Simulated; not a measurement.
# The cost of calculations on CH3BFS

CH3BFS (SMILES [CH2]SBF) has 7 atoms, and is taken here as neutral and with spin multiplicity 2. A run at the CCSD(T)/def2-SVP level (75 basis functions) needed 23 s, on 1 thread of an Intel Xeon at 2.5 GHz (Skylake/Cascade Lake). Every run below took under a minute.

Neighbour distances include: C–S 1.73 Å, B–S 1.81 Å, B–F 1.33 Å, C–H 1.08 Å. Single points, run with an electronic-structure code. Settings: unrestricted. Hardware for each run: 1 thread of an Intel Xeon at 2.5 GHz (Skylake/Cascade Lake).
- MP2 (def2-TZVPP, 177 functions; 8 frozen orbitals): 14 s; energy −562.04974 hartree, correlation energy −0.66337 hartree
- CCSD(T) (def2-SVP, 75 functions; 8 frozen orbitals): 23 s; energy −561.61458 hartree, correlation energy −0.56604 hartree

No ratio is drawn from the two times, since the runs differ in settings.

Another geometry was used too. Neighbour distances include: C–S 1.70 Å, B–S 1.79 Å, B–F 1.32 Å, C–H 1.07 Å. Single point, computed with an electronic-structure code. Settings: def2-SVP (75 functions); unrestricted; no search from other starts. r²SCAN-D4 took 5.1 s on 1 thread of an Intel Xeon at 2.5 GHz (Skylake/Cascade Lake). Result: energy −562.45370 hartree.

The CCSD(T)/def2-SVP run was launched with `dft run input.yaml --threads 1 --pin off --max-ram 2610MiB --events-out events.jsonl --progress --plain --runs-dir runs`.

Times are wall-clock times, each measured once on a host shared with other jobs, which makes it rough. The program was a development build of December 2026, and later builds may differ in speed. Unless noted, its times include a search for a lower state from other starts. Results belong to these settings; their convergence is not shown here.
